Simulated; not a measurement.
# What PBE and CCSD(T) cost for C4H7ClO

C4H7ClO (SMILES CC(O)=C(C)Cl) has 13 atoms, and is taken here as neutral and with spin multiplicity 1. A run at the CCSD(T)/def2-TZVPP level (295 basis functions) took 10 s, on one NVIDIA H100 GPU and 2 threads of an AMD EPYC 7R13 (Zen 3).

Neighbour distances include: C–Cl 1.75 Å, C–O 1.35 Å, C–C 1.34 to 1.49 Å, O–H 0.97 Å. Single points, run with an electronic-structure code. Each run used one NVIDIA H100 GPU and 2 threads of an AMD EPYC 7R13 (Zen 3).

| Method | Basis | Energy (hartree) | Correlation energy (hartree) | HOMO–LUMO gap (eV) | Dipole (D) | Wall time | Notes |
| --- | --- | --- | --- | --- | --- | --- | --- |
| PBE-D4 | def2-TZVPP (295 functions) | −691.69396 | – | 4.93 | 1.38 | 6.5 s | also forces |
| r²SCAN-D4 | def2-TZVPP (295 functions) | −692.00175 | – | 5.36 | 1.51 | 10 s | also forces |
| B3LYP-D4 | def2-TZVPP (295 functions) | −692.19852 | – | 6.65 | 1.48 | 8.0 s | also forces |
| PBE0-D4 | def2-TZVPP (295 functions) | −691.74879 | – | 7.09 | – | 4.6 s |  |
| ωB97X-V | def2-TZVPP (295 functions) | −692.02274 | – | 11.59 | – | 6.0 s |  |
| B2PLYP | def2-TZVPP (295 functions) | −691.83529 | – | – | – | 10 s | 10 frozen orbitals |
| MP2 | def2-QZVPP (565 functions) | −691.20602 | −1.18427 | – | – | 9.0 s | 10 frozen orbitals |
| CCSD(T) | def2-TZVPP (295 functions) | −691.19766 | −1.19931 | – | – | 10 s | 10 frozen orbitals |

No ratio to PBE-D4/def2-TZVPP is drawn for the higher levels, because of different settings or a GPU on a shared host.

The CCSD(T)/def2-TZVPP run was launched with `dft run in.yaml --threads 2 --pin off --events-out ev --progress --plain --max-ram 32768MiB --backend cuda --devices 0, --max-vram 18GiB`.

Times are wall-clock times, each measured once on a host shared with other jobs, which makes it rough. Other jobs may have used the GPU too. The times of the program are those of a development build of December 2026. Unless noted, its times include a search for a lower state from other starts. The results hold for the settings shown, and need not be converged.
